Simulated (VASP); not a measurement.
# BaSrHfZrO6: results and run times by method

The system is a crystal of composition BaSrHfZrO6. A run at the r²SCAN level (20 atoms, 4×4×3 k mesh) needed 20 min in VASP, with 4 MPI ranks on an AMD EPYC 7R43 (Zen 3).

Cell: 20 atoms, space group P2_1, edges of 5.918, 5.918 and 8.370 Å, angles of 90°, 14.66 Å³ per atom. Single points with forces, stress and field gradients, computed with VASP 6.6.1. Settings: plane waves to 520 eV with PAW (Ba_sv, Hf_pv, O, Sr_sv, Zr_sv); no spin polarisation.
- PBE (4×4×3 shifted mesh): 19 min with 1 MPI rank on an Intel Xeon Platinum 8259CL (Cascade Lake); gap 3.80 eV, pressure −0.9 GPa, largest force 0.214 eV/Å
- r²SCAN (4×4×3 mesh): 20 min with 4 MPI ranks on an AMD EPYC 7R43 (Zen 3); gap 4.08 eV, pressure −4.1 GPa, largest force 0.120 eV/Å

No cost ratio is given, since the runs differ in hardware and settings. The time of r²SCAN includes a first step with PBE, which took 5.0 min.

Each step of the r²SCAN run was launched with `mpirun -np 4 vasp_std > vasp.out`.

Times are wall-clock times, each measured once on a shared host, where other jobs can slow it. Gaps are read on the k mesh, which can miss the band edges. Results belong to these settings; their convergence is not shown here.
